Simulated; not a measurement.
# Timings for BSnH5O: PBE, CCSD(T) and more

BSnH5O has 8 atoms, and is taken here as neutral and with spin multiplicity 1. A run at the CCSD(T)/def2-TZVPP level (182 basis functions) took 84 s, on 2 threads of an Arm Neoverse V1.

Neighbour distances include: Sn–O 2.44 Å, B–O 1.20 Å, Sn–H 1.78 Å, B–H 1.17 Å. No bond of normal length joins BSnH3O and H2, which come within 2.38 Å. Single points, computed with an electronic-structure code. Settings: def2-TZVPP (182 functions); core potential. Each run used 2 threads of an Arm Neoverse V1.

| Method | Energy (hartree) | Correlation energy (hartree) | HOMO–LUMO gap (eV) | Wall time | Notes |
| --- | --- | --- | --- | --- | --- |
| PBE-D4 | −317.26532 | – | – | 3.3 s |  |
| r²SCAN-D4 | −317.41787 | – | – | 4.8 s |  |
| B3LYP-D4 | −317.49903 | – | – | 4.7 s |  |
| PBE0-D4 | −317.27730 | – | 4.47 | 4.5 s |  |
| ωB97M-V | −317.29964 | – | – | 10 s |  |
| CCSD(T) | −316.55470 | −0.72422 | – | 84 s | 6 frozen orbitals |

On like hardware and at like settings, r²SCAN-D4 took about 1.4 times as long as PBE-D4, ωB97M-V about 3.0 times and CCSD(T) about 25 times.

The CCSD(T) run was launched with `dft run in.yaml --threads 2 --pin off --events-out ev --progress --plain --max-ram 4352MiB`.

Each time is the wall time of a single run on a shared host, where other jobs can slow it. The times of the program are those of a development build of December 2026. Unless noted, its times include a search for a lower state from other starts. The results hold for the settings shown, and need not be converged.
